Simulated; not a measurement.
# How long does HSE06 take for Y5Sc3O12?

The system is a periodic cell of composition Y5Sc3O12. A run at the HSE06 level (80 atoms, 1×1×1 shifted k mesh) took 39 s, on one NVIDIA H100 GPU and 4 threads of an AMD EPYC 7R13 (Zen 3). Every run below took under a minute.

Cell: 80 atoms, space group P1, edges of 10.265 Å, angles of 90°, 13.52 Å³ per atom. Single point with forces, populations and analysis of states, run with an electronic-structure code. Settings: plane waves to 420 eV with PAW; a 1×1×1 shifted k mesh; no spin polarisation; symmetry off. HSE06 took 39 s on one NVIDIA H100 GPU and 4 threads of an AMD EPYC 7R13 (Zen 3). Result: gap 6.17 eV, largest force 0.059 eV/Å.

Starting cell: 80 atoms, space group P1, edges of 10.257 Å, angles of 90°, 13.49 Å³ per atom. Relaxation of the atoms and part of the cell, run with an electronic-structure code. Further output: populations. Settings: plane waves to 420 eV with PAW; a 1×1×1 shifted k mesh; no spin polarisation; symmetry off. PBEsol took 11 s on one NVIDIA H100 GPU and 4 threads of an AMD EPYC 7R13 (Zen 3). Result: relaxed volume 13.52 Å³/atom, gap 4.39 eV.

The HSE06 run was launched with `dft run in.yaml --threads 4 --pin off --max-ram 42750MiB --runs-dir r --events-out ev --progress --plain --backend cuda --devices 0, --max-vram 37GiB`.

Times are wall-clock times, each measured once on a host shared with other jobs, which makes it rough. Other jobs may have used the GPU too. The program was a development build of December 2026, and later builds may differ in speed. Gaps are read on the k mesh, which can miss the band edges. Results belong to these settings; their convergence is not shown here.
